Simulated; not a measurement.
# How long does CCSD(T) take for CHFO2Sn?

CHFO2Sn has 6 atoms, and is taken here as neutral and with spin multiplicity 1. A run at the CCSD(T)/def2-TZVPP level (188 basis functions) needed 2.9 min, on 2 threads of an Arm Neoverse V2. Every run below took under five minutes.

Neighbour distances: Sn–F 1.97 Å, C–O 1.15 to 1.17 Å, Sn–H 1.78 Å. No bond of normal length joins CO2 and SnHF, which come within 2.68 Å. Single points, run with an electronic-structure code. Settings: core potential. Each run used 2 threads of an Arm Neoverse V2.

| Method | Basis | Energy (hartree) | Correlation energy (hartree) | HOMO–LUMO gap (eV) | Dipole (D) | Wall time | Notes |
| --- | --- | --- | --- | --- | --- | --- | --- |
| LDA | def2-TZVPP (188 functions) | −501.10543 | – | 2.59 | – | 1.4 s |  |
| revPBE-D4 | def2-TZVPP (188 functions) | −503.46402 | – | 2.81 | – | 2.4 s |  |
| B97M-V | def2-TZVPP (188 functions) | −503.41062 | – | 3.04 | – | 9.5 s |  |
| r²SCAN-D4 | def2-TZVPP (188 functions) | −503.43655 | – | 3.19 | 2.25 | 5.5 s | also forces |
| HSE06-D4 | def2-TZVPP (188 functions) | −503.17956 | – | 3.81 | – | 3.5 s |  |
| LC-ωPBE | def2-TZVPP (188 functions) | −503.33593 | – | 9.14 | – | 3.0 s |  |
| PBE0-D4 | def2-TZVPP (188 functions) | −503.19371 | – | 4.57 | – | 3.2 s |  |
| B2PLYP | def2-TZVPP (188 functions) | −503.10718 | – | – | – | 6.5 s | 8 frozen orbitals |
| MP2 | def2-QZVPP (340 functions) | −502.62095 | −1.44718 | – | – | 18 s | 8 frozen orbitals |
| RPA@PBE | def2-TZVPP (188 functions) | −502.79225 | −1.71038 | – | – | 8.5 s | 8 frozen orbitals |
| CCSD(T) | def2-TZVPP (188 functions) | −502.35534 | −1.19694 | – | – | 2.9 min | 8 frozen orbitals |

With matching settings and hardware, B2PLYP/def2-TZVPP took about 4.7 times as long as LDA/def2-TZVPP, RPA@PBE/def2-TZVPP about 6.1 times and CCSD(T)/def2-TZVPP about 120 times. No ratio to LDA/def2-TZVPP is drawn for r²SCAN-D4/def2-TZVPP or MP2/def2-QZVPP, since the runs differ in settings.

The CCSD(T)/def2-TZVPP run was launched with `dft run in.yaml --threads 2 --pin off --events-out ev --progress --plain --max-ram 4352MiB`.

Times are wall-clock times, each measured once on a shared host, where other jobs can slow it. The program was a development build of December 2026, and later builds may differ in speed. Unless noted, its times include a search for a lower state from other starts. Results belong to these settings; their convergence is not shown here.
